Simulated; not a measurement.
# The cost of calculations on C2HAlCa

C2HAlCa (SMILES [C+]1=[C]2[AlH][Ca-]12) has 5 atoms, and is taken here as neutral and with spin multiplicity 3, which need not be its ground state. A run at the r²SCAN-D4/def2-SVP level (75 basis functions) needed 7.2 s, on 1 thread of an Arm Neoverse V1.

Neighbour distances include: Ca–Al 3.58 Å, Ca–C 2.39 to 2.64 Å, Al–C 1.93 Å, C–C 1.24 Å. Single points, computed with an electronic-structure code. Settings: unrestricted. Each one ran with 1 thread of an Arm Neoverse V1.

| Method | Basis | Energy (hartree) | Wall time | Notes |
| --- | --- | --- | --- | --- |
| r²SCAN-D4 | def2-SVP (75 functions) | −996.37021 | 7.2 s | no search from other starts |
| HF | STO-3G (33 functions) | −984.19105 | 0.81 s |  |

No cost ratio is given, since the runs differ in settings.

The r²SCAN-D4/def2-SVP run was launched with `dft run input.yaml --threads 1 --pin off --max-ram 2610MiB --events-out events.jsonl --progress --plain --runs-dir runs`.

Each time is the wall time of a single run on a host shared with other jobs, which makes it rough. The times of the program are those of a development build of December 2026. Unless noted, its times include a search for a lower state from other starts. The results hold for the settings shown, and need not be converged.
